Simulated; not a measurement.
# What PBE and CCSD(T) cost for CH7BGeS

CH7BGeS has 11 atoms, and is taken here as neutral and with spin multiplicity 1. A run at the CCSD(T)/def2-TZVPP level (250 basis functions) needed 2.1 min, on 4 threads of an Arm Neoverse V2. Every run below took under five minutes.

Neighbour distances include: Ge–S 2.39 Å, B–Ge 2.06 Å, B–S 2.00 Å, B–C 1.58 Å. Single points, computed with an electronic-structure code. Each run used 4 threads of an Arm Neoverse V2.

| Method | Basis | Energy (hartree) | Correlation energy (hartree) | HOMO–LUMO gap (eV) | Dipole (D) | Wall time | Notes |
| --- | --- | --- | --- | --- | --- | --- | --- |
| PBE-D4 | def2-TZVPP (250 functions) | −2541.82657 | – | 4.02 | 1.25 | 2.2 s | also forces |
| r²SCAN-D4 | def2-TZVPP (250 functions) | −2542.33283 | – | 4.41 | 1.27 | 4.4 s | also forces |
| PBE0-D4 | def2-TZVPP (250 functions) | −2541.92905 | – | 5.80 | – | 2.7 s |  |
| ωB97M-V | def2-TZVPP (250 functions) | −2542.21810 | – | 9.64 | 1.34 | 11 s | also forces |
| ωB97X-V | def2-TZVPP (250 functions) | −2542.13980 | – | 9.91 | – | 7.5 s |  |
| B2PLYP | def2-TZVPP (250 functions) | −2541.83957 | – | – | – | 4.9 s | 16 frozen orbitals |
| MP2 | def2-QZVPP (483 functions) | −2540.65082 | −1.03973 | – | – | 22 s | 16 frozen orbitals |
| CCSD(T) | def2-TZVPP (250 functions) | −2540.37610 | −0.82100 | – | – | 2.1 min | 16 frozen orbitals |

With matching settings and hardware, r²SCAN-D4/def2-TZVPP took about 2.0 times as long as PBE-D4/def2-TZVPP, and ωB97M-V/def2-TZVPP about 4.8 times. No ratio to PBE-D4/def2-TZVPP is drawn for the other higher levels, since the runs differ in settings.

The CCSD(T)/def2-TZVPP run was launched with `dft run in.yaml --threads 4 --pin off --events-out ev --progress --plain --max-ram 10444MiB`.

Times are wall-clock times, each measured once on a shared host, where other jobs can slow it. The times of the program are those of a development build of December 2026. Unless noted, its times include a search for a lower state from other starts. Results belong to these settings; their convergence is not shown here.
